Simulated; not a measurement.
# What BLYP and CCSD(T) cost for CH3F2NSi

CH3F2NSi (SMILES C=N[SiH](F)F) has 8 atoms, and is taken here as neutral and with spin multiplicity 1. A run at the CCSD(T)/def2-TZVPP level (208 basis functions) finished in 2.2 min, on 2 threads of an Arm Neoverse V1.

Neighbour distances include: Si–F 1.58 to 1.59 Å, Si–N 1.71 Å, C–N 1.26 Å, Si–H 1.47 Å. Single points, run with an electronic-structure code. Hardware for each run: 2 threads of an Arm Neoverse V1.

| Method | Basis | Energy (hartree) | Correlation energy (hartree) | HOMO–LUMO gap (eV) | Dipole (D) | Wall time | Notes |
| --- | --- | --- | --- | --- | --- | --- | --- |
| BLYP-D4 | def2-TZVPP (208 functions) | −584.08064 | – | 3.69 | – | 2.3 s |  |
| revPBE-D4 | def2-TZVPP (208 functions) | −583.96527 | – | 3.68 | – | 2.5 s |  |
| B97M-V | def2-TZVPP (208 functions) | −583.95916 | – | 4.39 | – | 12 s |  |
| r²SCAN-D4 | def2-TZVPP (208 functions) | −583.95411 | – | 4.14 | 2.17 | 6.5 s | also forces |
| HSE06-D4 | def2-TZVPP (208 functions) | −583.67127 | – | 5.41 | – | 3.8 s |  |
| PBE0-D4 | def2-TZVPP (208 functions) | −583.69099 | – | 6.21 | – | 3.4 s |  |
| ωB97X-V | def2-TZVPP (208 functions) | −583.97006 | – | 11.03 | – | 10 s |  |
| PBE-QIDH | def2-TZVPP (208 functions) | −583.56912 | – | – | – | 7.0 s | 9 frozen orbitals |
| MP2 | def2-QZVPP (388 functions) | −583.23625 | −1.04958 | – | – | 22 s | 9 frozen orbitals |
| RPA@PBE | def2-TZVPP (208 functions) | −583.60587 | −1.50609 | – | – | 6.0 s | 9 frozen orbitals |
| CCSD(T) | def2-TZVPP (208 functions) | −583.18461 | −1.02178 | – | – | 2.2 min | 9 frozen orbitals |

At the same numerical settings on the same kind of machine, PBE-QIDH/def2-TZVPP took about 3.0 times as long as BLYP-D4/def2-TZVPP, RPA@PBE/def2-TZVPP about 2.6 times and CCSD(T)/def2-TZVPP about 56 times. No ratio to BLYP-D4/def2-TZVPP is drawn for r²SCAN-D4/def2-TZVPP or MP2/def2-QZVPP, since the runs differ in settings.

The CCSD(T)/def2-TZVPP run was launched with `dft run in.yaml --threads 2 --pin off --events-out ev --progress --plain --max-ram 4352MiB`.

Each time is the wall time of a single run on a shared host, where other jobs can slow it. The times of the program are those of a development build of December 2026. Unless noted, its times include a search for a lower state from other starts. The results hold for the settings shown, and need not be converged.
